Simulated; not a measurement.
# La2NiO4: results and run times by method

The system is a crystal of composition La2NiO4. A relaxation at fixed volume at the r²SCAN+rVV10+U level (7 atoms, 8×8×8 k mesh) needed 50 s, on 8 threads of an Arm Neoverse V2, building on an earlier run. Every run below took under a minute.

Starting cell: 7 atoms, space group I4/mmm, edges of 6.820 Å, angles of 146.7°, 146.7° and 47.8°, 13.61 Å³ per atom. Relaxations at fixed volume, computed with an electronic-structure code. Further output: populations. Settings: an 8×8×8 k mesh; spin-polarised; started from an earlier run. Hardware for each run: 8 threads of an Arm Neoverse V2.

| Method | Basis | Gap (eV) | Net moment (μB) | Wall time | Notes |
| --- | --- | --- | --- | --- | --- |
| BLYP+U | PAW, 420 eV | 0.41 | 2.00 | 26 s | U = 6.2 eV on Ni |
| r²SCAN+rVV10+U | PAW, 500 eV | 0.50 | 2.00 | 50 s | U = 4.2 eV on Ni |

No ratio is drawn from the two times, since the runs differ in settings.

The r²SCAN+rVV10+U run was launched with `dft run input.yaml --threads 8 --pin off --max-ram 12288MiB --backend cpu --events-out ev --progress --plain --runs-dir out`.

Each time is the wall time of a single run on a shared host, where other jobs can slow it. The times of the program are those of a development build of December 2026. Gaps are read on the k mesh, which can miss the band edges. Results belong to these settings; their convergence is not shown here.
